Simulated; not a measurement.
# The cost of calculations on ZrGe

ZrGe has 2 atoms, and is taken here with a charge of +1 and with spin multiplicity 6, which need not be its ground state. A run at the CCSDT(Q)/def2-SVP level (63 basis functions) needed 45 s, on 1 thread of an AMD EPYC 7R13 (Zen 3). Every run below took under a minute.

Neighbour distances: Zr–Ge 2.58 Å. Single points, run with an electronic-structure code. Settings: unrestricted; core potential.

| Method | Basis | Energy (hartree) | Correlation energy (hartree) | Wall time | Hardware | Notes |
| --- | --- | --- | --- | --- | --- | --- |
| PBE | def2-SVP (63 functions) | −2123.09515 | – | 13 s | 1 thread, AMD EPYC 7R13 (Zen 3) |  |
| r²SCAN | def2-SVP (63 functions) | −2123.41753 | – | 44 s | 1 thread, AMD EPYC 7R13 (Zen 3) |  |
| HF | def2-SVP (63 functions) | −2121.33633 | – | 3.7 s | 1 thread, AMD EPYC 7R13 (Zen 3) |  |
| B3LYP | def2-SVP (63 functions) | −2123.45133 | – | 3.7 s | 1 thread, AMD EPYC 7R13 (Zen 3) |  |
| PBE0 | def2-SVP (63 functions) | −2123.12501 | – | 3.5 s | 1 thread, AMD EPYC 7R13 (Zen 3) |  |
| ωB97M-V | def2-SVP (63 functions) | −2123.19163 | – | 19 s | 1 thread, AMD EPYC 7R13 (Zen 3) |  |
| B2PLYP | def2-SVP (63 functions) | −2122.81588 | – | 6.5 s | 1 thread, AMD EPYC 7R13 (Zen 3) | 18 frozen orbitals |
| RPA@PBE | def2-SVP (63 functions) | −2121.50594 | −0.20267 | 16 s | 1 thread, AMD EPYC 7R13 (Zen 3) | 18 frozen orbitals |
| CCSD(T) | def2-SVP (63 functions) | −2121.43887 | −0.10255 | 25 s | 1 thread, AMD EPYC 7R13 (Zen 3) | 18 frozen orbitals |
| CCSD(T) | def2-TZVPP (104 functions) | −2121.73689 | −0.11958 | 22 s | 1 × NVIDIA H100 + 2 threads, AMD EPYC 7R13 (Zen 3) | 18 frozen orbitals; also forces |
| CCSDT(Q) | def2-SVP (63 functions) | −2121.44051 | −0.10418 | 45 s | 1 thread, AMD EPYC 7R13 (Zen 3) | 18 frozen orbitals |

No ratio to PBE/def2-SVP is drawn for the higher levels, because of different hardware or settings or searches for a lower state. CCSDT(Q)/def2-SVP lies 1.64 millihartree below CCSD(T)/def2-SVP. The T1 diagnostic reaches 0.048, so coupled cluster is less dependable here than usual. A busy host probably lengthened the run of CCSD(T)/def2-TZVPP.

The CCSDT(Q)/def2-SVP run was launched with `dft run in.yaml --threads 1 --pin off --events-out ev --progress --plain --max-ram 4096MiB --backend cpu`.

Each time is the wall time of a single run on a shared host, where other jobs can slow it. Other jobs may have used the GPU too. The times of the program are those of a development build of December 2026. Unless noted, its times include a search for a lower state from other starts. The results hold for the settings shown, and need not be converged.
